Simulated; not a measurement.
Zr2S5 at 8 levels of theory: results, times and hardware

Zr2S5 has 7 atoms, and is taken here with a charge of −1 and with spin multiplicity 2. A run at the RPA@PBE/def2-TZVPD level (310 basis functions) needed 74 s, on 4 threads of an Arm Neoverse N1, building on an earlier run.

Neighbour distances: Zr–Zr 2.95 Å, Zr–S 2.29 to 2.53 Å. Single points, computed with an electronic-structure code. Settings: def2-TZVPD (310 functions); unrestricted; no search from other starts; core potential; started from an earlier run. Hardware for each run: 4 threads of an Arm Neoverse N1.

Method     Energy (hartree)  Correlation energy (hartree)  Wall time  Notes
PBE-D4     −2084.80650       –                             76 s       also forces
revPBE-D4  −2085.35137       –                             71 s
r²SCAN-D4  −2085.52795       –                             2.8 min
HF         −2081.19868       –                             45 s
PBE0-D4    −2084.89012       –                             56 s
B2PLYP     −2084.77658       –                             66 s       25 frozen orbitals
MP2        −2082.68779       −1.48910                      54 s       25 frozen orbitals
RPA@PBE    −2083.37996       −2.33055                      74 s       25 frozen orbitals

No ratio to PBE-D4 is drawn for the higher levels, since the runs differ in settings.

The RPA@PBE run was launched with:
    dft run in.yaml --threads 4 --pin off --events-out ev --progress --plain --max-ram 4787MiB

Each time is the wall time of a single run on a shared host, where other jobs can slow it. The program was a development build of December 2026, and later builds may differ in speed. Results belong to these settings; their convergence is not shown here.
